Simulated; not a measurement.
CH7BO: results and run times by method

CH7BO has 10 atoms, and is taken here as neutral and with spin multiplicity 1. A geometry optimisation at the PBE0-D4/cc-pVDZ level (77 basis functions) needed 1.7 min, on 1 thread of an Arm Neoverse V1. Every run below took under five minutes.

Neighbour distances at the start include: B–O 1.36 Å, B–C 1.59 Å, O–H 0.97 Å, C–H 1.10 to 1.11 Å. No bond of normal length joins CH5BO and H2, which come within 2.18 Å. Geometry optimisation, computed with an electronic-structure code. Settings: cc-pVDZ (77 functions). PBE0-D4 took 1.7 min on 1 thread of an Arm Neoverse V1. Result: energy −142.24334 hartree, dipole 2.01 D.

Neighbour distances at the start include: B–O 1.37 Å, B–C 1.59 Å, O–H 0.98 Å, C–H 1.10 to 1.11 Å. No bond of normal length joins CH5BO and H2, which come within 2.19 Å. Geometry optimisation, run with an electronic-structure code. Settings: 6-31G* (59 functions). BLYP took 18 s on 1 thread of an Intel Xeon 6975P-C (Granite Rapids). Result: energy −142.33527 hartree, dipole 1.88 D.

The PBE0-D4/cc-pVDZ run was launched with:
    dft run input.yaml --threads 1 --pin off --max-ram 2048MiB --backend cpu --events-out ev --progress --plain --runs-dir out

Times are wall-clock times, each measured once on a host shared with other jobs, which makes it rough. The program was a development build of December 2026, and later builds may differ in speed. Unless noted, its times include a search for a lower state from other starts. The results hold for the settings shown, and need not be converged.
